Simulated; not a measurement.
# C4H5BFN at 2 levels of theory: results, times and hardware

C4H5BFN (SMILES NC1=CBC=C1F) has 12 atoms, and is taken here as neutral and with spin multiplicity 1. A run at the r²SCAN-D4/def2-SVP level (123 basis functions) needed 1.2 s, on 2 threads of an Intel Xeon 6975P-C (Granite Rapids). Every run below took under ten seconds.

Neighbour distances include: C–F 1.35 Å, C–N 1.35 Å, C–C 1.32 to 1.49 Å, B–C 1.52 to 1.60 Å. Single points, computed with an electronic-structure code. Each one ran with 2 threads of an Intel Xeon 6975P-C (Granite Rapids).

| Method | Basis | Energy (hartree) | HOMO–LUMO gap (eV) | Wall time | Notes |
| --- | --- | --- | --- | --- | --- |
| r²SCAN-D4 | def2-SVP (123 functions) | −334.40353 | 2.06 | 1.2 s | no search from other starts |
| HF | STO-3G (40 functions) | −328.60875 | – | 0.18 s |  |

No cost ratio is given, since the runs differ in settings.

The r²SCAN-D4/def2-SVP run was launched with `dft run input.yaml --threads 2 --pin off --max-ram 5220MiB --events-out events.jsonl --progress --plain --runs-dir runs`.

Each time is the wall time of a single run on a host shared with other jobs, which makes it rough. The program was a development build of December 2026, and later builds may differ in speed. Unless noted, its times include a search for a lower state from other starts. The results hold for the settings shown, and need not be converged.
